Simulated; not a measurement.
# C16H11NS: results and run times by method

C16H11NS (SMILES Cc1ccc2cc3c(nc2c1)sc1ccccc13) has 29 atoms, and is taken here as neutral and with spin multiplicity 1. A run at the B2PLYP/def2-TZVP level (630 basis functions) took 24 s, on 8 threads of an Intel Xeon Platinum 8488C (Sapphire Rapids). Every run below took under a minute.

Neighbour distances: C–S 1.76 to 1.78 Å, C–N 1.31 to 1.37 Å, C–C 1.38 to 1.51 Å, C–H 1.10 to 1.11 Å. Single points, computed with an electronic-structure code. Settings: def2-TZVP (630 functions).
- PBE0-D4: 12 s on 8 threads of an Intel Xeon 6975P-C (Granite Rapids); energy −1068.66087 hartree
- B2PLYP (22 frozen orbitals; no search from other starts): 24 s on 8 threads of an Intel Xeon Platinum 8488C (Sapphire Rapids); energy −1068.84307 hartree

No cost ratio is given, since the runs differ in hardware and settings.

Another geometry was used too. Neighbour distances: C–S 1.75 to 1.76 Å, C–N 1.30 to 1.35 Å, C–C 1.36 to 1.50 Å, C–H 1.08 to 1.09 Å. Single point, run with an electronic-structure code. Settings: def2-SVP (311 functions); no search from other starts. r²SCAN-D4 took 2.4 s on 8 threads of an Intel Xeon 6975P-C (Granite Rapids). Result: energy −1068.30724 hartree, HOMO–LUMO gap 3.01 eV.

The B2PLYP/def2-TZVP run was launched with `dft run input.yaml --threads 8 --pin off --max-ram 27840MiB --events-out events.jsonl --progress --plain --runs-dir runs`.

Times are wall-clock times, each measured once on a host shared with other jobs, which makes it rough. The times of the program are those of a development build of December 2026. Unless noted, its times include a search for a lower state from other starts. The results hold for the settings shown, and need not be converged.
